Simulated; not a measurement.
# C3H2FNO: results and run times by method

C3H2FNO (SMILES Fc1cnco1) has 8 atoms, and is taken here as neutral and with spin multiplicity 1. A run at the CCSD(T)/def2-SVP level (94 basis functions) finished in 8.1 s, on 2 threads of an Arm Neoverse V2. Every run below took under ten seconds.

Neighbour distances include: C–F 1.31 Å, C–O 1.35 to 1.37 Å, C–N 1.29 to 1.39 Å, C–C 1.36 Å. Single points, computed with an electronic-structure code. Each run used 2 threads of an Arm Neoverse V2.
- MP2 (def2-TZVPP, 214 functions; 6 frozen orbitals): 5.1 s; energy −344.75300 hartree, correlation energy −1.13753 hartree
- CCSD(T) (def2-SVP, 94 functions; 6 frozen orbitals): 8.1 s; energy −344.16462 hartree, correlation energy −0.95913 hartree

No cost ratio is given, since the runs differ in settings.

Another geometry was used too. Neighbour distances include: C–F 1.32 Å, C–O 1.34 Å, C–N 1.29 to 1.37 Å, C–C 1.36 Å. Single point, run with an electronic-structure code. Settings: def2-SVP (94 functions); no search from other starts. r²SCAN-D4 took 1.4 s on 2 threads of an Arm Neoverse V2. Result: energy −344.86982 hartree, HOMO–LUMO gap 5.36 eV.

The CCSD(T)/def2-SVP run was launched with `dft run input.yaml --threads 2 --pin off --max-ram 5220MiB --events-out events.jsonl --progress --plain --runs-dir runs`.

Times are wall-clock times, each measured once on a host shared with other jobs, which makes it rough. The program was a development build of December 2026, and later builds may differ in speed. Unless noted, its times include a search for a lower state from other starts. The results hold for the settings shown, and need not be converged.
